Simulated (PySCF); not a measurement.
C5H6ClF2 at 2 levels of theory: results, times and hardware

C5H6ClF2 (SMILES FC(Cl)[CH]C1CC1F) has 14 atoms, and is taken here as neutral and with spin multiplicity 2. A run at the CAM-B3LYP-D3(BJ)/def2-SVPD level (221 basis functions) took 24 s in PySCF, on 1 thread of an Arm Neoverse V2.

Neighbour distances: C–Cl 1.90 Å, C–F 1.35 to 1.36 Å, C–C 1.44 to 1.53 Å, C–H 1.08 to 1.09 Å. Single points, run with PySCF 2.14.0 (with in-house routines). Settings: unrestricted; density fitting. Each run used 1 thread of an Arm Neoverse V2.

Method            Basis                        Energy (hartree)  Dipole (D)  Wall time
CAM-B3LYP-D3(BJ)  def2-SVPD (221 functions)    −853.39310        2.19        24 s
ωB97X-D3(BJ)      ma-def2-SVP (178 functions)  −853.63450        2.22        21 s

No cost ratio is given, since the runs differ in settings.

Times are wall-clock times, each measured once on a host shared with other jobs, which makes it rough. The results hold for the settings shown, and need not be converged.
